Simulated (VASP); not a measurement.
# What PBE and r²SCAN cost for WF4

The system is a crystal of composition WF4. A run at the r²SCAN level (5 atoms, 10×10×10 k mesh) needed 26 min in VASP, with 1 MPI rank on an Intel Xeon (Emerald Rapids).

Cell: 5 atoms, space group I-42m, edges of 4.362 Å, angles of 108.4°, 108.4° and 111.6°, 12.77 Å³ per atom. Single points with forces, stress and populations, computed with VASP 6.6.1. Settings: a 10×10×10 k mesh; spin-polarised.
- PBE (plane waves to 600 eV with PAW (F, W_sv); also fields on a grid): 4.3 min with 1 MPI rank on an Intel Xeon; gap 0.43 eV, pressure 1.3 GPa, largest force 0.294 eV/Å, net moment 2.00 μB
- r²SCAN (plane waves to 660 eV with PAW (F, W_sv)): 26 min with 1 MPI rank on an Intel Xeon (Emerald Rapids); gap 1.10 eV, pressure −3.5 GPa, largest force 0.215 eV/Å, net moment 2.00 μB

No ratio is drawn from the two times, since the runs differ in hardware and settings. The time of r²SCAN includes a first step with PBE, which took 8.5 min.

Each step of the r²SCAN run was launched with `mpirun -np 1 vasp_std > vasp.out`.

Each time is the wall time of a single run on a host shared with other jobs, which makes it rough. Gaps are read on the k mesh, which can miss the band edges. Results belong to these settings; their convergence is not shown here.
